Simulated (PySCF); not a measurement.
# The cost of calculations on B3N2H9

B3N2H9 (SMILES B[NH+]1[BH2-][NH2+][BH2-]1) has 14 atoms, and is taken here as neutral and with spin multiplicity 1. A TDDFT calculation at the PBE0/def2-SVPD level (172 basis functions) needed 27 s in PySCF, on 1 thread of an Arm Neoverse N1. Every run below took under a minute.

Neighbour distances: B–N 1.43 to 1.63 Å, N–H 1.01 Å, B–H 1.17 to 1.19 Å. TDDFT calculations with polarisability, computed with PySCF 2.14.0 (with in-house routines). Settings: density fitting. Hardware for each run: 1 thread of an Arm Neoverse N1.

| Method | Basis | Lowest singlet excitation (eV) | HOMO–LUMO gap (eV) | Wall time | Notes |
| --- | --- | --- | --- | --- | --- |
| KT2 | pcSseg-0 (63 functions) | 5.27 | 5.19 | 6.4 s | 3 singlets and 2 triplets; Tamm–Dancoff; continuum solvent, chloroform |
| PBE0 | def2-SVPD (172 functions) | 6.10 | 7.32 | 27 s | 6 singlets and 2 triplets |

No ratio is drawn from the two times, since the runs differ in settings.

Times are wall-clock times, each measured once on a host shared with other jobs, which makes it rough. Results belong to these settings; their convergence is not shown here.
